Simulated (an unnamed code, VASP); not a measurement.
# Timings for SiN2H7F5: PBE and r²SCAN

The system is a periodic cell of composition SiN2H7F5. A run at the r²SCAN level (30 atoms, 5×3×4 k mesh) took 2.3 min in the unnamed code, on 1 thread of an Arm Neoverse V2.

Cell: 30 atoms, space group Pc, edges of 6.312, 7.259 and 8.804 Å, angles of 90°, 134.2° and 90°, 9.64 Å³ per atom. Single points with forces, stress, populations and field gradients, run with the unnamed code. Settings: a 5×3×4 k mesh; no spin polarisation. Each one ran with 1 thread of an Arm Neoverse V2.

| Method | Basis | Gap (eV) | Pressure (GPa) | Largest force (eV/Å) | Wall time |
| --- | --- | --- | --- | --- | --- |
| PBE | PAW, 420 eV | 6.83 | 0.3 | 0.170 | 75 s |
| r²SCAN | PAW, 500 eV | 7.60 | −3.4 | 0.663 | 2.3 min |

No cost ratio is given, since the runs differ in settings.

The cell is the same as above. Single point with forces, stress and field gradients, run with VASP 6.6.1. Settings: plane waves to 520 eV with PAW (F, H, N, Si); a 5×3×4 k mesh; no spin polarisation. r²SCAN result: gap 7.60 eV, pressure −3.2 GPa, largest force 0.525 eV/Å.

The forces show that the atoms are well away from equilibrium.

The r²SCAN (unnamed code) run was launched with `dft run input.yaml --threads 1 --pin off --max-ram 2560MiB --backend cpu --events-out ev --progress --plain --runs-dir out`.

Times are wall-clock times, each measured once on a shared host, where other jobs can slow it. The unnamed code was a development build of December 2026, and later builds may differ in speed. Gaps are read on the k mesh, which can miss the band edges. Results belong to these settings; their convergence is not shown here.
